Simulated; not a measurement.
# Timings for C4H6O4: r²SCAN, CCSD(T) and more

C4H6O4 (SMILES CCOC(=O)OC=O) has 14 atoms, and is taken here as neutral and with spin multiplicity 1. A run at the CCSD(T)/def2-SVP level (142 basis functions) finished in 43 s, on 4 threads of an Arm Neoverse V1. Every run below took under a minute.

Neighbour distances: C–O 1.19 to 1.43 Å, C–C 1.51 Å, C–H 1.10 to 1.11 Å. Single points, computed with an electronic-structure code. Hardware for each run: 4 threads of an Arm Neoverse V1.
- MP2 (def2-TZVPP, 332 functions; 8 frozen orbitals): 9.0 s; energy −456.19489 hartree, correlation energy −1.56908 hartree
- CCSD(T) (def2-SVP, 142 functions; 8 frozen orbitals): 43 s; energy −455.42515 hartree, correlation energy −1.33782 hartree

No ratio is drawn from the two times, since the runs differ in settings.

Another geometry was used too. Neighbour distances: C–O 1.18 to 1.44 Å, C–C 1.52 Å, C–H 1.09 to 1.10 Å. Single point, run with an electronic-structure code. Settings: def2-SVP (142 functions); no search from other starts. r²SCAN-D4 took 1.9 s on 4 threads of an Arm Neoverse V1. Result: energy −456.36674 hartree.

The CCSD(T)/def2-SVP run was launched with `dft run input.yaml --threads 4 --pin off --max-ram 8700MiB --events-out events.jsonl --progress --plain --runs-dir runs`.

Times are wall-clock times, each measured once on a shared host, where other jobs can slow it. The program was a development build of December 2026, and later builds may differ in speed. Unless noted, its times include a search for a lower state from other starts. Results belong to these settings; their convergence is not shown here.
